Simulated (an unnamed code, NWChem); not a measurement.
# What PBE0 cost for CH6BFO2

CH6BFO2 has 11 atoms, and is taken here as neutral and with spin multiplicity 1. A geometry optimisation at the PBE0-D4/def2-SVP level (100 basis functions) needed 34 s in the unnamed code, on 2 threads of an Arm Neoverse V1.

Neighbour distances at the start include: B–F 1.34 Å, C–O 1.40 Å, B–O 1.35 Å, O–H 0.97 to 0.98 Å. No bond of normal length joins BH2OF and CH4O, which come within 2.12 Å. Geometry optimisation, run with the unnamed code. Settings: def2-SVP (100 functions). PBE0-D4 took 34 s on 2 threads of an Arm Neoverse V1. Result: energy −316.37556 hartree, dipole 3.88 D.

Another geometry was used too. Neighbour distances include: B–F 1.33 Å, C–O 1.41 Å, B–O 1.34 Å, O–H 0.96 Å. No bond of normal length joins BH2OF and CH4O, which come within 3.10 Å. Single point, computed with NWChem 7.3.0. Settings: pcseg-1, CAM-B3LYP-D3(BJ). Result: energy −316.78194 hartree.

The PBE0-D4/def2-SVP run was launched with `dft run input.yaml --threads 2 --pin off --max-ram 3072MiB --backend cpu --events-out ev --progress --plain --runs-dir out`.

Each time is the wall time of a single run on a host shared with other jobs, which makes it rough. The unnamed code was a development build of December 2026, and later builds may differ in speed. Unless noted, its times include a search for a lower state from other starts. The results hold for the settings shown, and need not be converged.
